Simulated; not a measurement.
# Ag16O at 2 levels of theory: results, times and hardware

The system is a supercell of composition Ag16O. A run at the r²SCAN level (17 atoms, 3×3×3 k mesh) needed 17 s, on one NVIDIA H100 GPU and 2 threads of an AMD EPYC 7R13 (Zen 3). Every run below took under a minute.

Cell: 17 atoms, edges of 7.186 Å, angles of 109.5°, 16.80 Å³ per atom. Single points with forces, run with an electronic-structure code. Settings: no spin polarisation. Hardware for each run: one NVIDIA H100 GPU and 2 threads of an AMD EPYC 7R13 (Zen 3).
- PBE (plane waves to 420 eV with PAW (an earlier set); 6×6×6 mesh): 21 s; no gap, largest force 0.046 eV/Å
- r²SCAN (plane waves to 500 eV with PAW (an earlier set); 3×3×3 mesh): 17 s; no gap, largest force 0.064 eV/Å

No ratio is drawn from the two times, since the runs differ in settings.

Times are wall-clock times, each measured once on a host shared with other jobs, which makes it rough. Other jobs may have used the GPU too. The times of the program are those of a development build of December 2026. The results hold for the settings shown, and need not be converged.
